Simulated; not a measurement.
How long does HSE06 take for GaAl15N16?

The system is an interface cell of composition GaAl15N16. A run at the HSE06 level (32 atoms, 4×4×1 k mesh) took 14 s, on one NVIDIA GB300 GPU and 8 threads of an Arm Neoverse V2. Every run below took under a minute.

Cell: 32 atoms, edges of 3.096, 3.096 and 35.133 Å, angles of 90°. Single point with forces, populations and analysis of states, run with an electronic-structure code. Settings: plane waves to 420 eV with PAW; a 4×4×1 k mesh; no spin polarisation. HSE06 took 14 s on one NVIDIA GB300 GPU and 8 threads of an Arm Neoverse V2. Result: gap 4.34 eV, largest force 0.065 eV/Å.

Another structure of this composition, at the start: 32 atoms, edges of 3.096, 3.096 and 35.127 Å, angles of 90°. Relaxation of the atoms and part of the cell, run with an electronic-structure code. Further output: populations. Settings: plane waves to 420 eV with PAW; a 6×6×1 k mesh; no spin polarisation. PBEsol took 8.1 s on one NVIDIA GB300 GPU and 8 threads of an Arm Neoverse V2. Result: gap 3.00 eV.

Times are wall-clock times, each measured once on a shared host, where other jobs can slow it. Other jobs may have used the GPU too. The program was a development build of December 2026, and later builds may differ in speed. Gaps lie between the cell's highest filled and lowest empty level on the k mesh. The results hold for the settings shown, and need not be converged.
